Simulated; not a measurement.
# The cost of calculations on NaGePNH5

NaGePNH5 has 9 atoms, and is taken here as neutral and with spin multiplicity 1. A run at the CCSD(T)/def2-SVP level (104 basis functions) took 18 s, on 2 threads of an Intel Xeon at 2.5 GHz (Skylake/Cascade Lake). Every run below took under a minute.

Neighbour distances include: Ge–P 2.43 Å, Na–Ge 2.93 Å, Na–P 3.02 Å, P–N 1.82 Å. Single points, run with an electronic-structure code. Each run used 2 threads of an Intel Xeon at 2.5 GHz (Skylake/Cascade Lake).
- PBE0 (def2-TZVPD, 214 functions; also forces): 17 s; energy −2637.91451 hartree, HOMO–LUMO gap 3.98 eV, dipole 7.39 D
- MP2 (def2-TZVPP, 223 functions; 16 frozen orbitals): 14 s; energy −2636.18474 hartree, correlation energy −0.81283 hartree
- CCSD(T) (def2-SVP, 104 functions; 16 frozen orbitals): 18 s; energy −2635.45650 hartree, correlation energy −0.59378 hartree

No ratio to PBE0/def2-TZVPD is drawn for MP2/def2-TZVPP or CCSD(T)/def2-SVP, since the runs differ in settings.

The CCSD(T)/def2-SVP run was launched with `dft run input.yaml --threads 2 --pin off --max-ram 4350MiB --events-out events.jsonl --progress --plain --runs-dir runs`.

Times are wall-clock times, each measured once on a host shared with other jobs, which makes it rough. The times of the program are those of a development build of December 2026. Unless noted, its times include a search for a lower state from other starts. The results hold for the settings shown, and need not be converged.
